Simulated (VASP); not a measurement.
# What PBE and r²SCAN cost for Zr2NS4

The system is a slab of composition Zr2NS4. A run at the r²SCAN-D3(BJ) level (7 atoms, 9×9×1 k mesh) finished in 38 min in VASP, with 1 MPI rank on an AMD EPYC 9R14 (Zen 4).

Cell: 7 atoms, edges of 3.635, 3.635 and 27.644 Å, angles of 90°, 90° and 120°. Single point with forces, stress and populations, computed with VASP 6.6.1. Settings: plane waves to 520 eV with PAW (N, S, Zr_sv); a 9×9×1 k mesh; spin-polarised. PBE-D3(BJ) took 25 min with 1 MPI rank on an Intel Xeon Platinum 8375C (Ice Lake). Result: no gap, largest force 0.086 eV/Å, net moment 1.19 μB.

Cell: 7 atoms, edges of 3.635, 3.635 and 27.644 Å, angles of 90°, 90° and 120°. Its atoms' positions may differ from those above. Single point with forces, stress, populations and fields on a grid, computed with VASP 6.6.1. Settings: plane waves to 580 eV with PAW (N, S, Zr_sv); a 9×9×1 k mesh; spin-polarised. r²SCAN-D3(BJ) took 38 min with 1 MPI rank on an AMD EPYC 9R14 (Zen 4). Result: no gap, largest force 0.093 eV/Å.

The time of r²SCAN-D3(BJ) includes a first step with PBE, which took 11 min.

Each step of the r²SCAN-D3(BJ) run was launched with `mpirun -np 1 vasp_std > vasp.out`.

Times are wall-clock times, each measured once on a shared host, where other jobs can slow it. The results hold for the settings shown, and need not be converged.
